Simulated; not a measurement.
# AlSiN2H at 2 levels of theory: results, times and hardware

AlSiN2H has 5 atoms, and is taken here as neutral and with spin multiplicity 1. A run at the r²SCAN-D4/def2-SVP level (69 basis functions) took 3.9 s, on 1 thread of an AMD EPYC (Zen 3). Every run below took under ten seconds.

Neighbour distances include: Al–Si 2.52 Å, Si–N 1.63 Å, Al–N 1.79 to 2.39 Å, N–N 1.42 Å. Single points, computed with an electronic-structure code. Hardware for each run: 1 thread of an AMD EPYC (Zen 3).
- r²SCAN-D4 (def2-SVP, 69 functions; no search from other starts): 3.9 s; energy −641.58682 hartree
- HF (STO-3G, 29 functions): 0.65 s; energy −632.55657 hartree

No cost ratio is given, since the runs differ in settings.

The r²SCAN-D4/def2-SVP run was launched with `dft run input.yaml --threads 1 --pin off --max-ram 2610MiB --events-out events.jsonl --progress --plain --runs-dir runs`.

Times are wall-clock times, each measured once on a shared host, where other jobs can slow it. The times of the program are those of a development build of December 2026. Unless noted, its times include a search for a lower state from other starts. Results belong to these settings; their convergence is not shown here.
